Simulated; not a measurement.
# Ge11Si5 at 2 levels of theory: results, times and hardware

The system is a periodic cell of composition Ge11Si5. A run at the HSE06 level (64 atoms, 1×1×1 k mesh) needed 36 s, on one NVIDIA GB300 GPU and 8 threads of an Arm Neoverse V2. Every run below took under a minute.

Cell: 64 atoms, space group P1, edges of 11.186 Å, angles of 90°, 21.87 Å³ per atom. Single point with forces, populations and analysis of states, run with an electronic-structure code. Settings: plane waves to 420 eV with PAW; a 1×1×1 k mesh; no spin polarisation. HSE06 took 36 s on one NVIDIA GB300 GPU and 8 threads of an Arm Neoverse V2. Result: gap 1.11 eV, largest force 0.036 eV/Å.

Starting cell: 64 atoms, space group P1, edges of 11.201 Å, angles of 90°, 21.96 Å³ per atom. Relaxation of the atoms and part of the cell, computed with an electronic-structure code. Further output: populations. Settings: plane waves to 420 eV with PAW; a 1×1×1 shifted k mesh; no spin polarisation. PBEsol took 5.5 s on one NVIDIA GB300 GPU and 8 threads of an Arm Neoverse V2. Result: relaxed volume 21.87 Å³/atom, gap 1.51 eV.

Times are wall-clock times, each measured once on a host shared with other jobs, which makes it rough. Other jobs may have used the GPU too. The times of the program are those of a development build of December 2026. Gaps are read on the k mesh, which can miss the band edges. Results belong to these settings; their convergence is not shown here.
